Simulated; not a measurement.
# Timings for CH3GeInO: HF and r²SCAN

CH3GeInO has 7 atoms, and is taken here as neutral and with spin multiplicity 1. A run at the r²SCAN-D4/def2-SVP level (101 basis functions) needed 2.2 s, on 2 threads of an Arm Neoverse V1.

Neighbour distances include: In–Ge 2.92 Å, In–O 2.35 Å, Ge–C 1.99 Å, C–O 1.25 Å. Single points, computed with an electronic-structure code. Each run used 2 threads of an Arm Neoverse V1.
- r²SCAN-D4 (def2-SVP, 101 functions; no search from other starts; core potential): 2.2 s; energy −2381.90661 hartree
- HF (STO-3G, 58 functions): 0.75 s; energy −7847.53600 hartree

No ratio is drawn from the two times, since the runs differ in settings.

The r²SCAN-D4/def2-SVP run was launched with `dft run input.yaml --threads 2 --pin off --max-ram 4350MiB --events-out events.jsonl --progress --plain --runs-dir runs`.

Times are wall-clock times, each measured once on a shared host, where other jobs can slow it. The times of the program are those of a development build of December 2026. Unless noted, its times include a search for a lower state from other starts. Results belong to these settings; their convergence is not shown here.
